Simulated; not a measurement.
# C6H7O2P at 3 levels of theory: results, times and hardware

C6H7O2P (SMILES COc1ccpc(O)c1) has 16 atoms, and is taken here as neutral and with spin multiplicity 1. A run at the CCSD(T)/def2-SVP level (165 basis functions) finished in 2.6 min, on 2 threads of an Arm Neoverse V2. Every run below took under five minutes.

Neighbour distances include: C–P 1.74 to 1.78 Å, C–O 1.35 to 1.41 Å, C–C 1.39 to 1.41 Å, O–H 0.97 Å. Single points, computed with an electronic-structure code. Each one ran with 2 threads of an Arm Neoverse V2.

| Method | Basis | Energy (hartree) | Correlation energy (hartree) | Wall time | Notes |
| --- | --- | --- | --- | --- | --- |
| MP2 | def2-TZVPP (388 functions) | −723.44294 | −1.57596 | 36 s | 13 frozen orbitals |
| CCSD(T) | def2-SVP (165 functions) | −722.68943 | −1.37798 | 2.6 min | 13 frozen orbitals |

No ratio is drawn from the two times, since the runs differ in settings.

Another geometry was used too. Neighbour distances include: C–P 1.73 to 1.75 Å, C–O 1.36 to 1.41 Å, C–C 1.37 to 1.40 Å, O–H 0.97 Å. Single point, run with an electronic-structure code. Settings: def2-SVP (165 functions); no search from other starts. r²SCAN-D4 took 5.7 s on 2 threads of an Arm Neoverse V2. Result: energy −724.00254 hartree, HOMO–LUMO gap 3.74 eV.

The CCSD(T)/def2-SVP run was launched with `dft run input.yaml --threads 2 --pin off --max-ram 5220MiB --events-out events.jsonl --progress --plain --runs-dir runs`.

Times are wall-clock times, each measured once on a shared host, where other jobs can slow it. The program was a development build of December 2026, and later builds may differ in speed. Unless noted, its times include a search for a lower state from other starts. Results belong to these settings; their convergence is not shown here.
